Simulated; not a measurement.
# C2H7BO at 3 levels of theory: results, times and hardware

C2H7BO has 11 atoms, and is taken here as neutral and with spin multiplicity 3, which need not be its ground state. A run at the PBE0-D4/def2-TZVP level (166 basis functions) took 4.4 s, on 2 threads of an AMD EPYC 7R13 (Zen 3). Every run below took under ten seconds.

Neighbour distances include: C–O 1.43 Å, B–O 1.34 Å, C–C 1.51 Å, C–H 1.10 to 1.11 Å. Single points, run with an electronic-structure code. Settings: def2-TZVP (166 functions); unrestricted; no search from other starts. Each run used 2 threads of an AMD EPYC 7R13 (Zen 3).
- PBE-D4 (started from an earlier run): 3.3 s; energy −180.15585 hartree
- r²SCAN-D4 (started from an earlier run): 5.5 s; energy −180.28218 hartree
- PBE0-D4: 4.4 s; energy −180.16678 hartree

No ratio to PBE-D4 is drawn for r²SCAN-D4 or PBE0-D4, because of different settings or a start from an earlier run.

The PBE0-D4 run was launched with `dft run in.yaml --threads 2 --pin off --events-out ev --progress --plain --max-ram 32768MiB --backend cpu`.

Each time is the wall time of a single run on a host shared with other jobs, which makes it rough. The program was a development build of December 2026, and later builds may differ in speed. The results hold for the settings shown, and need not be converged.
